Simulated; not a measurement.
# How long does CCSD(T) take for LiBSi2H3Br?

LiBSi2H3Br has 8 atoms, and is taken here as neutral and with spin multiplicity 1. A run at the CCSD(T)/def2-SVP level (106 basis functions) took 8.1 s, on 2 threads of an Arm Neoverse V2. Every run below took under ten seconds.

Neighbour distances include: B–Br 1.93 Å, Si–Si 2.26 Å, B–Si 1.87 to 2.02 Å, Li–Si 2.44 to 2.67 Å. Single points, run with an electronic-structure code. Hardware for each run: 2 threads of an Arm Neoverse V2.

| Method | Basis | Energy (hartree) | Correlation energy (hartree) | Wall time | Notes |
| --- | --- | --- | --- | --- | --- |
| MP2 | def2-TZVPP (224 functions) | −3184.82590 | −0.67352 | 5.7 s | 20 frozen orbitals |
| CCSD(T) | def2-SVP (106 functions) | −3184.19177 | −0.58865 | 8.1 s | 20 frozen orbitals |

No ratio is drawn from the two times, since the runs differ in settings.

The CCSD(T)/def2-SVP run was launched with `dft run input.yaml --threads 2 --pin off --max-ram 4350MiB --events-out events.jsonl --progress --plain --runs-dir runs`.

Times are wall-clock times, each measured once on a shared host, where other jobs can slow it. The program was a development build of December 2026, and later builds may differ in speed. Unless noted, its times include a search for a lower state from other starts. Results belong to these settings; their convergence is not shown here.
